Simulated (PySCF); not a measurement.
# Timings for B2H4O5: PBE, CCSD(T) and more

B2H4O5 has 11 atoms, and is taken here as neutral and with spin multiplicity 1. A run at the CCSD(T)/def2-SVP level (118 basis functions) took 2.3 min in PySCF, on 2 threads of an AMD EPYC 7R43 (Zen 3). Every run below took under five minutes.

Neighbour distances: B–O 1.36 to 1.38 Å, O–H 0.96 to 0.97 Å. Single points, computed with PySCF 2.14.0. Settings: density fitting. Each run used 2 threads of an AMD EPYC 7R43 (Zen 3).

| Method | Basis | Energy (hartree) | Correlation energy (hartree) | HOMO–LUMO gap (eV) | Dipole (D) | Wall time | Notes |
| --- | --- | --- | --- | --- | --- | --- | --- |
| PBE-D4 | def2-TZVPP (273 functions) | −428.28223 | – | 6.94 | 1.55 | 27 s |  |
| SVWN5 | def2-TZVPP (273 functions) | −425.54615 | – | 7.01 | 1.60 | 19 s |  |
| r²SCAN-D4 | def2-TZVPP (273 functions) | −428.54528 | – | 8.02 | 1.58 | 45 s |  |
| B3LYP-D4 | def2-TZVPP (273 functions) | −428.77638 | – | 8.83 | 1.59 | 22 s |  |
| PBE0-D4 | def2-TZVPP (273 functions) | −428.29238 | – | 9.51 | 1.59 | 24 s |  |
| ωB97M-V | def2-TZVPP (273 functions) | −428.63734 | – | 13.30 | 1.60 | 1.9 min |  |
| PBE-QIDH | def2-TZVPP (273 functions) | −428.23465 | – | – | – | 18 s | 7 frozen orbitals |
| MP2 | def2-TZVPP (273 functions) | −427.92798 | −1.36841 | – | – | 5.4 s | 7 frozen orbitals |
| CCSD(T) | def2-SVP (118 functions) | −427.16973 | −1.12901 | – | – | 2.3 min | 7 frozen orbitals |

On like hardware and at like settings, ωB97M-V/def2-TZVPP took about 4.2 times as long as PBE-D4/def2-TZVPP, PBE-QIDH/def2-TZVPP about 0.66 times and MP2/def2-TZVPP about 0.20 times. A ratio under one can come from fewer iterations or a quieter host. No ratio to PBE-D4/def2-TZVPP is drawn for CCSD(T)/def2-SVP, since the runs differ in settings.

The CCSD(T)/def2-SVP run was launched with `python input.py`.

Times are wall-clock times, each measured once on a shared host, where other jobs can slow it. Results belong to these settings; their convergence is not shown here.
